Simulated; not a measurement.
# What PBE and B3LYP cost for BSi8H16

BSi8H16 has 25 atoms, and is taken here with a charge of +1 and with spin multiplicity 3, which need not be its ground state. A run at the B3LYP-D4/def2-TZVP level (423 basis functions) took 7.5 s, on one NVIDIA H100 GPU and 2 threads of an AMD EPYC 7R13 (Zen 3), building on an earlier run. Every run below took under ten seconds.

Neighbour distances: Si–Si 2.35 to 2.40 Å, B–Si 2.00 to 2.06 Å, Si–H 1.51 to 1.52 Å, B–H 1.27 Å. Single points, run with an electronic-structure code. Settings: def2-TZVP (423 functions); unrestricted; no search from other starts; density fitting. Hardware for each run: one NVIDIA H100 GPU and 2 threads of an AMD EPYC 7R13 (Zen 3).

| Method | Energy (hartree) | Wall time | Notes |
| --- | --- | --- | --- |
| PBE-D4 | −2348.93333 | 6.5 s | started from an earlier run |
| B3LYP-D4 | −2350.36499 | 7.5 s | started from an earlier run |
| PBE0-D4 | −2349.16165 | 8.5 s |  |

No ratio to PBE-D4 is drawn for B3LYP-D4 or PBE0-D4, because of different settings or a start from an earlier run.

The B3LYP-D4 run was launched with `dft run in.yaml --threads 2 --pin off --events-out ev --progress --plain --max-ram 31744MiB --backend cuda --devices 0, --max-vram 18GiB`.

Each time is the wall time of a single run on a host shared with other jobs, which makes it rough. Other jobs may have used the GPU too. The times of the program are those of a development build of December 2026. Results belong to these settings; their convergence is not shown here.
